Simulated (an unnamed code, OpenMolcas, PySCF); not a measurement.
SiH2SeF: results and run times by method

SiH2SeF (SMILES F[SiH][SeH]) has 5 atoms, and is taken here as neutral and with spin multiplicity 2. A run at the CCSD/6-31G** level (79 basis functions) needed 26 s in OpenMolcas, on 1 thread of an Arm Neoverse V2.

Neighbour distances: Si–Se 2.28 Å, Si–F 1.60 Å, Se–H 1.47 Å, Si–H 1.50 Å. Single points, computed with OpenMolcas 26.06. Hardware for each run: 1 thread of an Arm Neoverse V2.

Method  Basis                    Energy (hartree)  Dipole (D)  Wall time  Notes
PBE     6-31G** (74 functions)   −2791.19216       1.66        22 s       unrestricted; also forces
r²SCAN  cc-pVDZ (69 functions)   −2792.00972       1.78        33 s       unrestricted; also forces
HF      def2-SVP (74 functions)  −2788.94803       2.24        6.6 s      unrestricted; also forces
B3LYP   6-31G* (73 functions)    −2791.85959       1.79        23 s       unrestricted; Cartesian functions; also forces
PBE0    def2-SVP (74 functions)  −2791.15178       1.83        19 s       unrestricted; also forces
CCSD    6-31G** (79 functions)   −2789.63342       –           26 s       15 frozen orbitals; restricted open-shell; Cartesian functions

With matching settings and hardware, PBE0/def2-SVP took about 2.9 times as long as HF/def2-SVP. No ratio to HF/def2-SVP is drawn for B3LYP/6-31G* or CCSD/6-31G**, since the runs differ in settings.

The geometry is the same as above. Single point, computed with PySCF 2.14.0. Settings: 6-311G** (100 functions); unrestricted. MP2 (15 frozen orbitals) result: energy −2789.95872 hartree, correlation energy −0.54990 hartree.

Neighbour distances at the start: Si–Se 2.26 Å, Si–F 1.73 Å, Se–H 1.52 Å, Si–H 1.45 Å. Geometry optimisations, computed with the unnamed code. Settings: def2-SVP (74 functions); unrestricted.

Method   Energy (hartree)  Dipole (D)
PBE      −2791.04813       1.73
PBE0-D4  −2791.15553       1.94

The CCSD/6-31G** run was launched with:
    pymolcas job.inp > job.log

Each time is the wall time of a single run on a shared host, where other jobs can slow it. The results hold for the settings shown, and need not be converged.
